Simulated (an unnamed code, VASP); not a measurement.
Timings for NpSb3: r²SCAN

The system is a crystal of composition NpSb3. A relaxation at fixed volume at the r²SCAN-D4+U level (4 atoms, 8×8×8 k mesh) needed 2.0 min in the unnamed code, on 4 threads of an Arm Neoverse V1, building on an earlier run.

Starting cell: 4 atoms, space group Immm, edges of 6.206 Å, angles of 132.7°, 140° and 63.6°, 27.86 Å³ per atom. Relaxation at fixed volume, run with the unnamed code. Further output: populations. Settings: plane waves to 500 eV with PAW; an 8×8×8 k mesh; spin-polarised; started from an earlier run. r²SCAN-D4+U (U = 2 eV on Np) took 2.0 min on 4 threads of an Arm Neoverse V1. Result: no gap, net moment 4.06 μB.

The cell is the same as at the start above. Single point with forces, stress and populations, run with VASP 6.6.1. Settings: plane waves to 510 eV with PAW (Np, Sb); an 8×8×8 k mesh; spin-polarised; PBE+U (U = 4 eV on Np), with 1 MPI rank on an Intel Xeon 6975P-C (Granite Rapids). Result: no gap, pressure −1.8 GPa, largest force 0.072 eV/Å, net moment 3.99 μB.

The r²SCAN-D4+U run was launched with:
    dft run input.yaml --threads 4 --pin off --max-ram 6144MiB --backend cpu --events-out ev --progress --plain --runs-dir out

Each time is the wall time of a single run on a host shared with other jobs, which makes it rough. The times of the unnamed code are those of a development build of December 2026. Some runs may not have reached the lowest state. The results hold for the settings shown, and need not be converged.
